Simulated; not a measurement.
# Ga4O5: results and run times by method

Ga4O5 has 9 atoms, and is taken here as neutral and with spin multiplicity 1. A run at the MP2/def2-SVP level (198 basis functions) finished in 18 s, on 4 threads of an Arm Neoverse V2, building on an earlier run.

Neighbour distances: Ga–Ga 2.73 Å, Ga–O 1.66 to 2.09 Å. Single points, computed with an electronic-structure code. Settings: no search from other starts; started from an earlier run. Each run used 4 threads of an Arm Neoverse V2.
- PBE-D4 (def2-TZVP, 347 functions; also forces): 9.0 s; energy −8074.36286 hartree, HOMO–LUMO gap 0.36 eV, dipole 6.61 D
- r²SCAN-D4 (def2-TZVP, 347 functions): 17 s; energy −8075.66771 hartree, HOMO–LUMO gap 0.39 eV
- PBE0-D4 (def2-TZVP, 347 functions): 27 s; energy −8074.45965 hartree, HOMO–LUMO gap 1.62 eV
- B2PLYP (def2-TZVP, 347 functions; 41 frozen orbitals): 27 s; energy −8074.20561 hartree
- MP2 (def2-SVP, 198 functions; 41 frozen orbitals): 18 s; energy −8067.90123 hartree, correlation energy −1.81252 hartree

No ratio to PBE-D4/def2-TZVP is drawn for the higher levels, since the runs differ in settings.

The MP2/def2-SVP run was launched with `dft run in.yaml --threads 4 --pin off --events-out ev --progress --plain --max-ram 4787MiB`.

Times are wall-clock times, each measured once on a shared host, where other jobs can slow it. The times of the program are those of a development build of December 2026. The results hold for the settings shown, and need not be converged.
